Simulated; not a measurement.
# The cost of calculations on C2H2BrClSe

C2H2BrClSe has 7 atoms, and is taken here with a charge of +1 and with spin multiplicity 2. A run at the CCSD(T)/def2-TZVPP level (228 basis functions) took 27 s, on one NVIDIA H100 GPU and 2 threads of an AMD EPYC 7R13 (Zen 3).

Neighbour distances include: C–Br 1.95 Å, C–Se 1.75 Å, C–Cl 1.72 Å, C–C 1.49 Å. Single points, computed with an electronic-structure code. Settings: unrestricted.

| Method | Basis | Energy (hartree) | Correlation energy (hartree) | Wall time | Hardware | Notes |
| --- | --- | --- | --- | --- | --- | --- |
| PBE-D4 | def2-TZVPP (228 functions) | −5512.00315 | – | 19 s | 2 threads, AMD EPYC 7R13 (Zen 3) |  |
| r²SCAN-D4 | def2-TZVPP (228 functions) | −5512.91954 | – | 31 s | 2 threads, AMD EPYC 7R13 (Zen 3) |  |
| B3LYP-D4 | def2-TZVPP (228 functions) | −5513.10548 | – | 31 s | 2 threads, AMD EPYC 7R13 (Zen 3) |  |
| PBE0-D4 | def2-TZVPP (228 functions) | −5512.19746 | – | 17 s | 2 threads, AMD EPYC 7R13 (Zen 3) |  |
| ωB97M-V | def2-TZVPP (228 functions) | −5512.68228 | – | 43 s | 2 threads, AMD EPYC 7R13 (Zen 3) |  |
| B2PLYP | def2-TZVPP (228 functions) | −5512.05539 | – | 42 s | 2 threads, AMD EPYC 7R13 (Zen 3) | 25 frozen orbitals |
| MP2 | def2-QZVPP (422 functions) | −5510.15858 | −1.67381 | 23 s | 1 × NVIDIA H100 + 2 threads, AMD EPYC 7R13 (Zen 3) | 25 frozen orbitals |
| CCSD(T) | def2-TZVPP (228 functions) | −5509.47151 | −1.09963 | 27 s | 1 × NVIDIA H100 + 2 threads, AMD EPYC 7R13 (Zen 3) | 25 frozen orbitals |

No ratio to PBE-D4/def2-TZVPP is drawn for the higher levels, because of different hardware or settings or searches for a lower state.

The CCSD(T)/def2-TZVPP run was launched with `dft run in.yaml --threads 2 --pin off --events-out ev --progress --plain --max-ram 22528MiB --backend cuda --devices 0, --max-vram 18GiB`.

Each time is the wall time of a single run on a shared host, where other jobs can slow it. Other jobs may have used the GPU too. The program was a development build of December 2026, and later builds may differ in speed. Unless noted, its times include a search for a lower state from other starts. Results belong to these settings; their convergence is not shown here.
